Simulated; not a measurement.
# Timings for NaMg12O12: r²SCAN and HSE06

The system is a supercell of composition NaMg12O12 with a charge of +1 per cell. A run at the HSE06 level (25 atoms, 1×1×1 shifted k mesh) took 5.8 s, on one NVIDIA H100 GPU and 4 threads of an AMD EPYC 7R13 (Zen 3). Every run below took under ten seconds.

Cell: 25 atoms, edges of 5.960, 5.960 and 8.940 Å, angles of 60°, 8.98 Å³ per atom. Single points with forces, populations and analysis of states, computed with an electronic-structure code. Settings: a 1×1×1 shifted k mesh; no spin polarisation; symmetry off.
- r²SCAN (plane waves to 500 eV with PAW): 6.5 s on 4 threads of an AMD EPYC 7R13 (Zen 3); gap 6.34 eV, largest force 0.079 eV/Å
- HSE06 (plane waves to 420 eV with PAW): 5.8 s on one NVIDIA H100 GPU and 4 threads of an AMD EPYC 7R13 (Zen 3); gap 7.43 eV, largest force 0.100 eV/Å

No cost ratio is given, since the runs differ in hardware and settings.

The HSE06 run was launched with `dft run in.yaml --threads 4 --pin off --max-ram 42750MiB --runs-dir r --events-out ev --progress --plain --backend cuda --devices 0, --max-vram 37GiB`.

Each time is the wall time of a single run on a shared host, where other jobs can slow it. Other jobs may have used the GPU too. The program was a development build of December 2026, and later builds may differ in speed. Gaps lie between the cell's highest filled and lowest empty level on the k mesh. The 1×1×1 mesh is coarse, and a denser one would cost more. The results hold for the settings shown, and need not be converged.
